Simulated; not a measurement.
# What PBE and CCSD(T) cost for Li14

Li14 has 14 atoms, and is taken here with a charge of +1 and with spin multiplicity 2. A run at the CCSD(T)/def2-SVP level (126 basis functions) needed 52 s, on 4 threads of an Intel Xeon 6975P-C (Granite Rapids), building on an earlier run. Every run below took under a minute.

Neighbour distances: Li–Li 2.66 to 3.20 Å. Single points, computed with an electronic-structure code. Settings: unrestricted; no search from other starts; started from an earlier run. Hardware for each run: 4 threads of an Intel Xeon 6975P-C (Granite Rapids).

| Method | Basis | Energy (hartree) | Correlation energy (hartree) | Wall time | Notes |
| --- | --- | --- | --- | --- | --- |
| PBE | def2-TZVP (196 functions) | −104.86126 | – | 3.9 s | also forces |
| r²SCAN | def2-TZVP (196 functions) | −105.09390 | – | 21 s |  |
| HSE06 | def2-TZVP (196 functions) | −104.90174 | – | 6.0 s |  |
| PBE0 | def2-TZVP (196 functions) | −104.91583 | – | 6.0 s |  |
| ωB97X-V | def2-TZVP (196 functions) | −105.07118 | – | 36 s |  |
| B2PLYP | def2-TZVP (196 functions) | −105.02904 | – | 8.5 s | no frozen orbitals |
| MP2 | def2-TZVP (196 functions) | −104.73107 | −0.57847 | 4.3 s | no frozen orbitals |
| CCSD(T) | def2-SVP (126 functions) | −104.34181 | −0.28415 | 52 s | no frozen orbitals |

No ratio to PBE/def2-TZVP is drawn for the higher levels, since the runs differ in settings. ⟨S²⟩ of the unrestricted determinant reaches 2.58, against 0.75 for a pure spin state. The T1 diagnostic reaches 0.086, so coupled cluster is less dependable here than usual.

The CCSD(T)/def2-SVP run was launched with `dft run in.yaml --threads 4 --pin off --events-out ev --progress --plain --max-ram 4787MiB`.

Each time is the wall time of a single run on a host shared with other jobs, which makes it rough. The program was a development build of December 2026, and later builds may differ in speed. The results hold for the settings shown, and need not be converged.
